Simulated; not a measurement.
How long does CCSD(T) take for BSiH5SF?

BSiH5SF has 9 atoms, and is taken here as neutral and with spin multiplicity 2. A run at the CCSD(T)/def2-SVP level (89 basis functions) took 6.6 s, on 2 threads of an Intel Xeon 6975P-C (Granite Rapids). Every run below took under ten seconds.

Neighbour distances include: Si–F 1.63 Å, B–S 1.83 Å, B–Si 2.07 Å, S–H 1.35 Å. Single points, run with an electronic-structure code. Settings: unrestricted. Hardware for each run: 2 threads of an Intel Xeon 6975P-C (Granite Rapids).

Method   Basis                       Energy (hartree)  Correlation energy (hartree)  Dipole (D)  Wall time  Notes
PBE0     def2-TZVPD (211 functions)  −815.09540        –                             1.91        5.4 s      also forces
MP2      def2-TZVPP (216 functions)  −814.26914        −0.67200                      –           3.6 s      12 frozen orbitals
CCSD(T)  def2-SVP (89 functions)     −813.77663        −0.58353                      –           6.6 s      12 frozen orbitals

No ratio to PBE0/def2-TZVPD is drawn for MP2/def2-TZVPP or CCSD(T)/def2-SVP, since the runs differ in settings.

Another geometry was used too. Neighbour distances include: Si–F 1.62 Å, B–S 1.87 Å, B–Si 2.05 Å, S–H 1.33 Å. Single point, run with an electronic-structure code. Settings: def2-SVP (89 functions); unrestricted; no search from other starts. r²SCAN-D4 took 1.3 s on 2 threads of an Intel Xeon 6975P-C (Granite Rapids). Result: energy −814.97587 hartree.

The CCSD(T)/def2-SVP run was launched with:
    dft run input.yaml --threads 2 --pin off --max-ram 4350MiB --events-out events.jsonl --progress --plain --runs-dir runs

Each time is the wall time of a single run on a host shared with other jobs, which makes it rough. The times of the program are those of a development build of December 2026. Unless noted, its times include a search for a lower state from other starts. The results hold for the settings shown, and need not be converged.
